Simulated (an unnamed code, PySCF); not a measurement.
# Timings for SnSiH3OCl3: PBE, CCSD(T) and more

SnSiH3OCl3 (SMILES [SiH3][O][Sn]([Cl])([Cl])[Cl]) has 9 atoms, and is taken here as neutral and with spin multiplicity 1. A run at the CCSD(T)/def2-SVP level (127 basis functions) took 9.5 s in the unnamed code, on 4 threads of an Intel Xeon Platinum 8488C (Sapphire Rapids).

Neighbour distances: Sn–Cl 2.28 to 2.29 Å, Sn–O 1.92 Å, Si–O 1.65 Å, Si–H 1.48 to 1.49 Å. Single points, computed with the unnamed code. Settings: core potential. Each one ran with 4 threads of an Intel Xeon Platinum 8488C (Sapphire Rapids).

| Method | Basis | Energy (hartree) | Correlation energy (hartree) | HOMO–LUMO gap (eV) | Dipole (D) | Wall time | Notes |
| --- | --- | --- | --- | --- | --- | --- | --- |
| BLYP-D4 | def2-TZVPP (291 functions) | −1961.64168 | – | 3.86 | – | 2.4 s |  |
| revPBE-D4 | def2-TZVPP (291 functions) | −1961.42351 | – | 3.95 | – | 2.3 s |  |
| B97M-V | def2-TZVPP (291 functions) | −1961.25474 | – | 4.62 | – | 8.0 s |  |
| r²SCAN-D4 | def2-TZVPP (291 functions) | −1961.63529 | – | 4.44 | 0.59 | 5.5 s | also forces |
| CAM-B3LYP-D4 | def2-TZVPP (291 functions) | −1961.72155 | – | 8.72 | – | 6.0 s |  |
| HSE06-D4 | def2-TZVPP (291 functions) | −1961.02375 | – | 5.48 | – | 6.0 s |  |
| PBE0-D4 | def2-TZVPP (291 functions) | −1961.05867 | – | 6.26 | – | 5.5 s |  |
| PBE-QIDH | def2-TZVPP (291 functions) | −1960.51459 | – | – | – | 7.5 s | 25 frozen orbitals |
| MP2 | def2-TZVPP (291 functions) | −1958.92020 | −1.23104 | – | – | 5.5 s | 25 frozen orbitals |
| RPA@PBE | def2-TZVPP (291 functions) | −1959.54405 | −1.94823 | – | – | 6.5 s | 25 frozen orbitals |
| CCSD(T) | def2-SVP (127 functions) | −1957.84932 | −0.85626 | – | – | 9.5 s | 25 frozen orbitals |

With matching settings and hardware, PBE-QIDH/def2-TZVPP took about 3.2 times as long as BLYP-D4/def2-TZVPP, MP2/def2-TZVPP about 2.3 times and RPA@PBE/def2-TZVPP about 2.8 times. No ratio to BLYP-D4/def2-TZVPP is drawn for r²SCAN-D4/def2-TZVPP or CCSD(T)/def2-SVP, since the runs differ in settings.

Neighbour distances: Sn–Cl 2.28 to 2.29 Å, Sn–O 1.92 Å, Si–O 1.65 Å, Si–H 1.48 to 1.49 Å. Single points, computed with PySCF 2.14.0. Settings: density fitting; core potential. Each one ran with 2 threads of an AMD EPYC 7R43 (Zen 3).

| Method | Basis | Energy (hartree) | Correlation energy (hartree) | HOMO–LUMO gap (eV) | Dipole (D) | Notes |
| --- | --- | --- | --- | --- | --- | --- |
| PBE-D4 | def2-TZVPP (291 functions) | −1960.90889 | – | 3.88 | 0.57 |  |
| r²SCAN-D4 | def2-TZVPP (291 functions) | −1961.63553 | – | 4.44 | 0.60 |  |
| B3LYP-D4 | def2-TZVPP (291 functions) | −1961.85646 | – | 5.75 | 0.60 |  |
| B2PLYP | def2-TZVPP (291 functions) | −1960.93785 | – | – | – | 25 frozen orbitals |
| MP2 | def2-TZVPP (291 functions) | −1958.91987 | −1.23083 | – | – | 25 frozen orbitals |
| CCSD(T) | def2-SVP (127 functions) | −1957.85028 | −0.85732 | – | – | 25 frozen orbitals |

The CCSD(T)/def2-SVP (unnamed code) run was launched with `dft run in.yaml --threads 4 --pin off --events-out ev --progress --plain --max-ram 11315MiB`.

Each time is the wall time of a single run on a host shared with other jobs, which makes it rough. The unnamed code was a development build of December 2026, and later builds may differ in speed. Unless noted, its times include a search for a lower state from other starts. The results hold for the settings shown, and need not be converged.
